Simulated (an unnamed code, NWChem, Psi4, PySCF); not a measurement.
BrCl at 19 levels of theory: results, times and hardware

BrCl has 2 atoms, and is taken here with a charge of −1 and with spin multiplicity 2. A run at the CCSD(T)/def2-TZVPPD level (108 basis functions) took 46 s in the unnamed code, on 1 thread of an Arm Neoverse V1.

Neighbour distances: Br–Cl 2.14 Å. Single points, computed with the unnamed code. Settings: unrestricted.

Method    Basis                        Energy (hartree)  Correlation energy (hartree)  Wall time  Hardware                                             Notes
PBE       def2-TZVPPD (108 functions)  −3033.82315       –                             7.2 s      1 thread, Arm Neoverse V1
revPBE    def2-TZVPPD (108 functions)  −3034.09000       –                             7.2 s      1 thread, Arm Neoverse V1
r²SCAN    def2-TZVPPD (108 functions)  −3034.34753       –                             18 s       1 thread, Arm Neoverse V1
HF        def2-TZVPPD (108 functions)  −3031.92352       –                             5.7 s      1 thread, Arm Neoverse V1
B3LYP     def2-TZVPPD (108 functions)  −3034.43849       –                             12 s       1 thread, Arm Neoverse V1
PBE0      def2-TZVPPD (108 functions)  −3033.94470       –                             12 s       1 thread, Arm Neoverse V1
ωB97M-V   def2-TZVPPD (108 functions)  −3034.22160       –                             80 s       1 thread, Arm Neoverse V1
PBE-QIDH  def2-TZVPPD (108 functions)  −3033.54861       –                             14 s       1 thread, Arm Neoverse V1                            14 frozen orbitals
MP2       def2-TZVPPD (108 functions)  −3032.40872       −0.48520                      5.1 s      1 thread, Arm Neoverse V1                            14 frozen orbitals
RPA@PBE   def2-TZVPPD (108 functions)  −3032.64072       −0.74613                      12 s       1 thread, Arm Neoverse V1                            14 frozen orbitals
CCSD(T)   def2-TZVPPD (108 functions)  −3032.44611       −0.52259                      46 s       1 thread, Arm Neoverse V1                            14 frozen orbitals
CCSDT     STO-3G (27 functions)        −2999.07712       0.00000                       0.52 s     1 thread, Intel Xeon Platinum 8259CL (Cascade Lake)  14 frozen orbitals
CCSDT(Q)  STO-3G (27 functions)        −2999.07712       0.00000                       0.57 s     1 thread, Intel Xeon Platinum 8259CL (Cascade Lake)  14 frozen orbitals
CCSDTQ    STO-3G (27 functions)        −2999.07712       0.00000                       1.1 s      1 thread, Intel Xeon Platinum 8259CL (Cascade Lake)  14 frozen orbitals
full CI   STO-3G (27 functions)        −2999.07712       –                             0.34 s     1 thread, Intel Xeon Platinum 8259CL (Cascade Lake)  14 frozen orbitals

No ratio to PBE/def2-TZVPPD is drawn for the higher levels, because of different hardware or settings or searches for a lower state. The highest filled level lies above zero in at least one run, where the extra charge is then held only by the finite basis. MP2/def2-TZVPPD gives 93 % of the correlation energy of CCSD(T)/def2-TZVPPD.

The geometry is the same as above. Single points, computed with Psi4 1.11. Settings: def2-TZVPPD (108 functions); unrestricted.

Method      Energy (hartree)  Correlation energy (hartree)  Hardware                                       Notes
revPBE      −3034.09000       –                             1 thread, Intel Xeon 6975P-C (Granite Rapids)  also forces
r²SCAN      −3034.34761       –                             1 thread, Intel Xeon 6975P-C (Granite Rapids)  also forces
HF          −3031.92352       –                             1 thread, Intel Xeon 6975P-C (Granite Rapids)
B3LYP       −3034.43849       –                             1 thread, Intel Xeon 6975P-C (Granite Rapids)  also forces
DSD-PBEP86  −3033.23055       –                             1 thread, AMD EPYC 7R43 (Zen 3)                14 frozen orbitals; density fitting for correlation
MP2         −3032.40872       −0.48520                      1 thread, Intel Xeon 6975P-C (Granite Rapids)  14 frozen orbitals
MP3         −3032.42546       −0.50194                      1 thread, AMD EPYC 7R43 (Zen 3)                14 frozen orbitals
CCSD        −3032.42637       −0.50285                      1 thread, Intel Xeon 6975P-C (Granite Rapids)  14 frozen orbitals

The highest filled level lies above zero in at least one run, where the extra charge is then held only by the finite basis. MP2 gives 96 % of the correlation energy of CCSD.

The geometry is the same as above. Single points, run with PySCF 2.14.0. Settings: def2-TZVPPD (108 functions); unrestricted. Each one ran with 1 thread of an Arm Neoverse V1.

Method  Energy (hartree)  Notes
PBE     −3033.82315
r²SCAN  −3034.34753
B3LYP   −3034.43849
B2PLYP  −3033.87743       14 frozen orbitals

The highest filled level lies above zero in at least one run, where the extra charge is then held only by the finite basis.

The geometry is the same as above. Single points, computed with NWChem 7.3.0. Settings: def2-TZVPPD (108 functions); unrestricted.

Method  Energy (hartree)  Correlation energy (hartree)  Hardware                                               Notes
PBE     −3033.82315       –                             1 thread, Intel Xeon Platinum 8488C (Sapphire Rapids)
r²SCAN  −3034.34753       –                             1 thread, Intel Xeon Platinum 8488C (Sapphire Rapids)
HF      −3031.92352       –                             1 thread, Intel Xeon Platinum 8559C (Emerald Rapids)
PBE0    −3033.94470       –                             1 thread, Intel Xeon Platinum 8488C (Sapphire Rapids)
B2PLYP  −3033.87743       –                             1 thread, Intel Xeon Platinum 8488C (Sapphire Rapids)  14 frozen orbitals
MP2     −3032.40872       −0.48520                      1 thread, Intel Xeon 6975P-C (Granite Rapids)          14 frozen orbitals

The highest filled level lies above zero in at least one run, where the extra charge is then held only by the finite basis.

The CCSD(T)/def2-TZVPPD run was launched with:
    dft run in.yaml --threads 1 --pin off --max-ram 3480MiB --events-out events.jsonl --progress --plain --runs-dir runs

Times are wall-clock times, each measured once on a host shared with other jobs, which makes it rough. The times of the unnamed code are those of a development build of December 2026. Unless noted, its times include a search for a lower state from other starts. The results hold for the settings shown, and need not be converged.
